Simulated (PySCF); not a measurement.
# What ωB97X-D and PBE0 cost for C4H10N2OSi2

C4H10N2OSi2 (SMILES Cc1cncn1[SiH2]O[SiH3]) has 19 atoms, and is taken here as neutral and with spin multiplicity 1. An NMR calculation at the PBE0/pcSseg-1 level (217 basis functions) needed 42 s in PySCF, on 1 thread of an Arm Neoverse V1.

Neighbour distances include: Si–O 1.63 to 1.66 Å, Si–N 1.77 Å, C–N 1.30 to 1.39 Å, C–C 1.37 to 1.49 Å. NMR calculations, run with PySCF 2.14.0 (with in-house routines). Settings: pcSseg-1 (217 functions); density fitting. Each one ran with 1 thread of an Arm Neoverse V1.

| Method | Mean C shielding (ppm) | Mean H shielding (ppm) | HOMO–LUMO gap (eV) | Wall time | Notes |
| --- | --- | --- | --- | --- | --- |
| PBE0 | 79.2 | 26.46 | 6.41 | 42 s | continuum solvent, cyclohexane; also field gradients |
| ωB97X-D | 78.5 | 26.67 | 9.86 | 51 s |  |

No ratio is drawn from the two times, since the runs differ in settings.

Each time is the wall time of a single run on a host shared with other jobs, which makes it rough. The results hold for the settings shown, and need not be converged.
